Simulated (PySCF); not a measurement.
# C5H5N at 2 levels of theory: results, times and hardware

C5H5N (SMILES N#CCC1C=C1) has 11 atoms, and is taken here as neutral and with spin multiplicity 1. An NMR calculation at the PBE0/pcSseg-1 level (127 basis functions) needed 11 s in PySCF, on 1 thread of an Arm Neoverse V2. Every run below took under a minute.

Neighbour distances: C–N 1.14 Å, C–C 1.30 to 1.53 Å, C–H 1.06 to 1.09 Å. NMR calculations, run with PySCF 2.14.0 (with in-house routines). Settings: density fitting. Each one ran with 1 thread of an Arm Neoverse V2.
- BP86 (def2-SVPD, 160 functions; continuum solvent, chloroform): 8.8 s; mean C shielding 114.5 ppm, mean H shielding 27.43 ppm, HOMO–LUMO gap 5.16 eV
- PBE0 (pcSseg-1, 127 functions; also field gradients and fields on a grid): 11 s; mean C shielding 102.6 ppm, mean H shielding 27.47 ppm, HOMO–LUMO gap 7.39 eV

No ratio is drawn from the two times, since the runs differ in settings.

Each time is the wall time of a single run on a host shared with other jobs, which makes it rough. The results hold for the settings shown, and need not be converged.
